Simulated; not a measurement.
C4H6O at 11 levels of theory: results, times and hardware

C4H6O (SMILES C=C=C(C)O) has 11 atoms, and is taken here as neutral and with spin multiplicity 1. A run at the CCSD(T)/def2-TZVPP level (239 basis functions) needed 63 s, on 4 threads of an Intel Xeon at 2.6 GHz. Every run below took under five minutes.

Neighbour distances: C–O 1.37 Å, C–C 1.30 to 1.49 Å, O–H 0.96 Å, C–H 1.09 Å. Single points, run with an electronic-structure code. Hardware for each run: 4 threads of an Intel Xeon at 2.6 GHz.

Method        Basis                       Energy (hartree)  Correlation energy (hartree)  HOMO–LUMO gap (eV)  Dipole (D)  Wall time  Notes
BLYP-D4       def2-TZVPP (239 functions)  −231.22208        –                             4.12                –           1.2 s
revPBE-D4     def2-TZVPP (239 functions)  −231.24530        –                             4.15                –           1.3 s
B97M-V        def2-TZVPP (239 functions)  −231.26982        –                             4.71                –           4.5 s
r²SCAN-D4     def2-TZVPP (239 functions)  −231.15548        –                             4.57                0.60        2.6 s      also forces
CAM-B3LYP-D4  def2-TZVPP (239 functions)  −231.17871        –                             8.79                –           1.9 s
HSE06-D4      def2-TZVPP (239 functions)  −231.00653        –                             5.56                –           1.8 s
PBE0-D4       def2-TZVPP (239 functions)  −231.01944        –                             6.34                –           1.6 s
PBE-QIDH      def2-TZVPP (239 functions)  −230.97354        –                             –                   –           4.4 s      5 frozen orbitals
MP2           def2-QZVPP (465 functions)  −230.80695        −0.94420                      –                   –           24 s       5 frozen orbitals
RPA@PBE       def2-TZVPP (239 functions)  −231.22451        −1.42298                      –                   –           3.2 s      5 frozen orbitals
CCSD(T)       def2-TZVPP (239 functions)  −230.80971        −0.95727                      –                   –           63 s       5 frozen orbitals

At the same numerical settings on the same kind of machine, PBE-QIDH/def2-TZVPP took about 3.5 times as long as BLYP-D4/def2-TZVPP, RPA@PBE/def2-TZVPP about 2.6 times and CCSD(T)/def2-TZVPP about 50 times. No ratio to BLYP-D4/def2-TZVPP is drawn for r²SCAN-D4/def2-TZVPP or MP2/def2-QZVPP, since the runs differ in settings.

The CCSD(T)/def2-TZVPP run was launched with:
    dft run in.yaml --threads 4 --pin off --events-out ev --progress --plain --max-ram 10444MiB

Each time is the wall time of a single run on a shared host, where other jobs can slow it. The program was a development build of December 2026, and later builds may differ in speed. Unless noted, its times include a search for a lower state from other starts. The results hold for the settings shown, and need not be converged.
